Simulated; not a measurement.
# BeGaSiSbH4 at 2 levels of theory: results, times and hardware

BeGaSiSbH4 (SMILES [Be]1[SiH2][SbH][GaH]1) has 8 atoms, and is taken here as neutral and with spin multiplicity 3, which need not be its ground state. A run at the PBE0/def2-TZVPD level (211 basis functions) took 22 s, on 2 threads of an Intel Xeon at 2.7 GHz. Every run below took under a minute.

Neighbour distances include: Ga–Sb 2.76 Å, Si–Sb 2.64 Å, Be–Ga 2.19 Å, Be–Si 2.14 Å. Single point, computed with an electronic-structure code. Settings: def2-TZVPD (211 functions); unrestricted; core potential. PBE0 took 22 s on 2 threads of an Intel Xeon at 2.7 GHz. Result: energy −2471.29750 hartree.

Another geometry was used too. Neighbour distances include: Ga–Sb 2.76 Å, Si–Sb 2.65 Å, Be–Ga 2.18 Å, Be–Si 2.14 Å. Single point, run with an electronic-structure code. Settings: def2-SVP (105 functions); unrestricted; no search from other starts; core potential. r²SCAN-D4 took 4.2 s on 2 threads of an Intel Xeon at 2.7 GHz. Result: energy −2471.37422 hartree.

The PBE0/def2-TZVPD run was launched with `dft run input.yaml --threads 2 --pin off --max-ram 4350MiB --events-out events.jsonl --progress --plain --runs-dir runs`.

Times are wall-clock times, each measured once on a shared host, where other jobs can slow it. The times of the program are those of a development build of December 2026. Unless noted, its times include a search for a lower state from other starts. Results belong to these settings; their convergence is not shown here.
